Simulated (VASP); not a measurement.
# How long does r²SCAN take for Ba2MgMoO6?

The system is a crystal of composition Ba2MgMoO6. A relaxation of cell and atoms at the r²SCAN-D4 level (10 atoms, 6×6×6 k mesh) took 72 min in VASP, with 1 MPI rank on an AMD EPYC (Zen 3).

Starting cell: 10 atoms, space group Fm-3m, edges of 5.807 Å, angles of 60°, 13.85 Å³ per atom. Relaxations of cell and atoms, run with VASP 6.6.1. Settings: a 6×6×6 k mesh; no spin polarisation.
- LDA+U (plane waves to 600 eV with PAW (Ba_sv, Mg, Mo_sv, O); U = 2 eV on Mo): 7.7 min with 1 MPI rank on an Intel Xeon Platinum 8375C (Ice Lake); relaxed volume 12.77 Å³/atom, gap 2.25 eV
- PBEsol (plane waves to 600 eV with PAW (Ba_sv, Mg, Mo_sv, O)): 9.7 min with 1 MPI rank on an Intel Xeon; relaxed volume 13.15 Å³/atom, gap 2.12 eV
- r²SCAN-D4 (plane waves to 660 eV with PAW (Ba_sv, Mg, Mo_sv, O)): 72 min with 1 MPI rank on an AMD EPYC (Zen 3); relaxed volume 13.28 Å³/atom, gap 2.46 eV

No ratio to LDA+U is drawn for r²SCAN-D4, since the runs differ in hardware and settings. The time of r²SCAN-D4 includes a first relaxation with PBE, which took 12 min.

Each step of the r²SCAN-D4 run was launched with `mpirun -np 1 vasp_std > vasp.out`.

Times are wall-clock times, each measured once on a host shared with other jobs, which makes it rough. Gaps are read on the k mesh, which can miss the band edges. The results hold for the settings shown, and need not be converged.
